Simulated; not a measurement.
# In3Sb3 at 7 levels of theory: results, times and hardware

In3Sb3 has 6 atoms, and is taken here with a charge of +1 and with spin multiplicity 2. A run at the RPA@PBE/def2-TZVP level (300 basis functions) needed 41 s, on 4 threads of an Arm Neoverse V2, building on an earlier run.

Neighbour distances: Sb–Sb 2.80 to 2.98 Å, In–Sb 3.00 to 3.31 Å, In–In 3.48 Å. Single points, run with an electronic-structure code. Settings: def2-TZVP (300 functions); unrestricted; no search from other starts; core potential; started from an earlier run. Each one ran with 4 threads of an Arm Neoverse V2.

| Method | Energy (hartree) | Correlation energy (hartree) | Wall time | Notes |
| --- | --- | --- | --- | --- |
| LDA | −1289.19190 | – | 5.5 s |  |
| PBE-D4 | −1291.23237 | – | 11 s |  |
| r²SCAN-D4 | −1291.68777 | – | 24 s |  |
| PBE0-D4 | −1291.23491 | – | 34 s | also forces |
| r²SCANh-D4 | −1291.60703 | – | 51 s |  |
| MP2 | −1287.28487 | −1.86045 | 40 s | 24 frozen orbitals |
| RPA@PBE | −1287.77890 | −2.45180 | 41 s | 24 frozen orbitals |

No ratio to PBE-D4 is drawn for the higher levels, because of different settings or a start from an earlier run. ⟨S²⟩ of the unrestricted determinant reaches 0.90, against 0.75 for a pure spin state.

The RPA@PBE run was launched with `dft run in.yaml --threads 4 --pin off --events-out ev --progress --plain --max-ram 6963MiB`.

Times are wall-clock times, each measured once on a shared host, where other jobs can slow it. The program was a development build of December 2026, and later builds may differ in speed. The results hold for the settings shown, and need not be converged.
